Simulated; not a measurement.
# The cost of calculations on CH6CuOP

CH6CuOP has 10 atoms, and is taken here with a charge of +1 and with spin multiplicity 2. A run at the PBE0-D4/def2-TZVP level (180 basis functions) took 27 s, on 4 threads of an AMD EPYC 7571, building on an earlier run. Every run below took under a minute.

Neighbour distances include: Cu–P 2.15 Å, Cu–O 1.78 Å, C–O 1.37 Å, P–H 1.42 Å. Single points, computed with an electronic-structure code. Settings: def2-TZVP (180 functions); unrestricted; no search from other starts; started from an earlier run. Each run used 4 threads of an AMD EPYC 7571.

| Method | Energy (hartree) | Wall time |
| --- | --- | --- |
| PBE-D4 | −2098.06931 | 9.0 s |
| r²SCAN-D4 | −2098.50417 | 29 s |
| PBE0-D4 | −2098.09309 | 27 s |

No ratio to PBE-D4 is drawn for r²SCAN-D4 or PBE0-D4, because of a start from an earlier run.

The PBE0-D4 run was launched with `dft run in.yaml --threads 4 --pin off --events-out ev --progress --plain --max-ram 3916MiB`.

Times are wall-clock times, each measured once on a shared host, where other jobs can slow it. The times of the program are those of a development build of December 2026. Results belong to these settings; their convergence is not shown here.
